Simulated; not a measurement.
# C3H7NSe at 8 levels of theory: results, times and hardware

C3H7NSe (SMILES CC[Se]C=N) has 12 atoms, and is taken here as neutral and with spin multiplicity 1. A run at the CCSD(T)/def2-TZVPP level (270 basis functions) finished in 4.8 min, on 4 threads of an Arm Neoverse V2. Every run below took under five minutes.

Neighbour distances include: C–Se 1.91 to 1.95 Å, C–N 1.26 Å, C–C 1.51 Å, N–H 1.02 Å. Single points, run with an electronic-structure code. Hardware for each run: 4 threads of an Arm Neoverse V2.

| Method | Basis | Energy (hartree) | Correlation energy (hartree) | HOMO–LUMO gap (eV) | Dipole (D) | Wall time | Notes |
| --- | --- | --- | --- | --- | --- | --- | --- |
| PBE-D4 | def2-TZVPP (270 functions) | −2574.30801 | – | 4.23 | 2.58 | 2.5 s | also forces |
| r²SCAN-D4 | def2-TZVPP (270 functions) | −2574.77262 | – | 4.65 | 2.68 | 4.8 s | also forces |
| PBE0-D4 | def2-TZVPP (270 functions) | −2574.39860 | – | 6.33 | – | 3.1 s |  |
| ωB97M-V | def2-TZVPP (270 functions) | −2574.66328 | – | 10.51 | 2.64 | 12 s | also forces |
| ωB97X-V | def2-TZVPP (270 functions) | −2574.60989 | – | 10.81 | – | 8.0 s |  |
| B2PLYP | def2-TZVPP (270 functions) | −2574.35161 | – | – | – | 6.5 s | 13 frozen orbitals |
| MP2 | def2-QZVPP (527 functions) | −2573.40898 | −1.34114 | – | – | 27 s | 13 frozen orbitals |
| CCSD(T) | def2-TZVPP (270 functions) | −2573.08433 | −1.07182 | – | – | 4.8 min | 13 frozen orbitals |

At the same numerical settings on the same kind of machine, r²SCAN-D4/def2-TZVPP took about 1.9 times as long as PBE-D4/def2-TZVPP, and ωB97M-V/def2-TZVPP about 4.9 times. No ratio to PBE-D4/def2-TZVPP is drawn for the other higher levels, since the runs differ in settings.

The CCSD(T)/def2-TZVPP run was launched with `dft run in.yaml --threads 4 --pin off --events-out ev --progress --plain --max-ram 10444MiB`.

Times are wall-clock times, each measured once on a shared host, where other jobs can slow it. The times of the program are those of a development build of December 2026. Unless noted, its times include a search for a lower state from other starts. The results hold for the settings shown, and need not be converged.
